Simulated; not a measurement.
# C4H9NSi2: results and run times by method

C4H9NSi2 (SMILES C#CN([SiH3])[SiH2]C=C) has 16 atoms, and is taken here as neutral and with spin multiplicity 1. A run at the CCSD(T)/def2-SVP level (151 basis functions) took 18 s, on 2 threads of an Intel Xeon 6975P-C (Granite Rapids).

Neighbour distances include: Si–N 1.77 to 1.78 Å, Si–C 1.86 Å, C–N 1.35 Å, C–C 1.21 to 1.34 Å. Single points, run with an electronic-structure code. Each one ran with 2 threads of an Intel Xeon 6975P-C (Granite Rapids).
- MP2 (def2-TZVPP, 365 functions; 15 frozen orbitals): 17 s; energy −790.15985 hartree, correlation energy −1.07696 hartree
- CCSD(T) (def2-SVP, 151 functions; 15 frozen orbitals): 18 s; energy −789.62173 hartree, correlation energy −0.98465 hartree

No cost ratio is given, since the runs differ in settings.

Another geometry was used too. Neighbour distances include: Si–N 1.75 Å, Si–C 1.88 Å, C–N 1.34 Å, C–C 1.20 to 1.32 Å. Single point, computed with an electronic-structure code. Settings: def2-SVP (151 functions); no search from other starts. r²SCAN-D4 took 2.0 s on 2 threads of an Intel Xeon 6975P-C (Granite Rapids). Result: energy −790.98415 hartree, HOMO–LUMO gap 4.22 eV.

The CCSD(T)/def2-SVP run was launched with `dft run input.yaml --threads 2 --pin off --max-ram 5220MiB --events-out events.jsonl --progress --plain --runs-dir runs`.

Each time is the wall time of a single run on a host shared with other jobs, which makes it rough. The program was a development build of December 2026, and later builds may differ in speed. Unless noted, its times include a search for a lower state from other starts. Results belong to these settings; their convergence is not shown here.
